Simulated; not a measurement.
Timings for Ca2O3: PBE, CCSD(T) and more

Ca2O3 has 5 atoms, and is taken here as neutral and with spin multiplicity 1. A run at the CCSD(T)/def2-TZVPP level (165 basis functions) finished in 43 s, on 4 threads of an Arm Neoverse V2, building on an earlier run. Every run below took under a minute.

Neighbour distances: Ca–Ca 2.94 Å, Ca–O 2.03 to 2.19 Å, O–O 1.52 Å. Single points, computed with an electronic-structure code. Each run used 4 threads of an Arm Neoverse V2.

Method     Basis                       Energy (hartree)  Correlation energy (hartree)  HOMO–LUMO gap (eV)  Dipole (D)  Wall time  Notes
PBE-D4     def2-TZVP (165 functions)   −1580.38320       –                             2.02                0.59        1.8 s      no search from other starts; started from an earlier run; also forces
r²SCAN-D4  def2-TZVP (165 functions)   −1580.86691       –                             2.76                –           3.6 s      no search from other starts; started from an earlier run
HSE06      6-31G (81 functions)        −1580.20497       –                             –                   0.98        2.2 s      also forces
PBE0-D4    def2-TZVP (165 functions)   −1580.43652       –                             3.90                –           2.5 s      no search from other starts; started from an earlier run
ωB97M-V    def2-TZVP (165 functions)   −1580.91439       –                             6.86                –           7.5 s      no search from other starts; started from an earlier run
PBE-QIDH   def2-TZVP (165 functions)   −1580.18614       –                             –                   –           3.9 s      13 frozen orbitals; no search from other starts; started from an earlier run
MP2        def2-TZVP (165 functions)   −1579.38555       −1.16253                      –                   –           1.8 s      13 frozen orbitals; no search from other starts; started from an earlier run
CCSD(T)    def2-TZVPP (165 functions)  −1579.43911       −1.21609                      –                   –           43 s       13 frozen orbitals; no search from other starts; started from an earlier run

No ratio to PBE-D4/def2-TZVP is drawn for the higher levels, since the runs differ in settings.

The CCSD(T)/def2-TZVPP run was launched with:
    dft run in.yaml --threads 4 --pin off --events-out ev --progress --plain --max-ram 4787MiB

Each time is the wall time of a single run on a host shared with other jobs, which makes it rough. The times of the program are those of a development build of December 2026. Unless noted, its times include a search for a lower state from other starts. The results hold for the settings shown, and need not be converged.
